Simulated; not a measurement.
# The cost of calculations on CH8OSi3

CH8OSi3 has 13 atoms, and is taken here as neutral and with spin multiplicity 1. A geometry optimisation at the PBE0/def2-SVP level (122 basis functions) needed 64 s, on 2 threads of an Intel Xeon Platinum 8375C (Ice Lake). Every run below took under five minutes.

Neighbour distances at the start: Si–O 1.57 to 1.58 Å, Si–C 1.82 to 1.85 Å, Si–H 1.44 to 1.55 Å, C–H 1.11 Å. Geometry optimisation, computed with an electronic-structure code. Settings: def2-SVP (122 functions). PBE0 took 64 s on 2 threads of an Intel Xeon Platinum 8375C (Ice Lake). Result: energy −985.77776 hartree, dipole 1.92 D.

Neighbour distances at the start: Si–O 1.57 to 1.58 Å, Si–C 1.82 to 1.85 Å, Si–H 1.44 to 1.55 Å, C–H 1.11 Å. Geometry optimisation, run with an electronic-structure code. Settings: def2-SVP (122 functions). PBE took 78 s on 2 threads of an Arm Neoverse V1. Result: energy −985.66540 hartree, dipole 2.32 D.

The PBE0 run was launched with `dft run input.yaml --threads 2 --pin off --max-ram 3072MiB --backend cpu --events-out ev --progress --plain --runs-dir out`.

Each time is the wall time of a single run on a shared host, where other jobs can slow it. The program was a development build of December 2026, and later builds may differ in speed. Unless noted, its times include a search for a lower state from other starts. The results hold for the settings shown, and need not be converged.
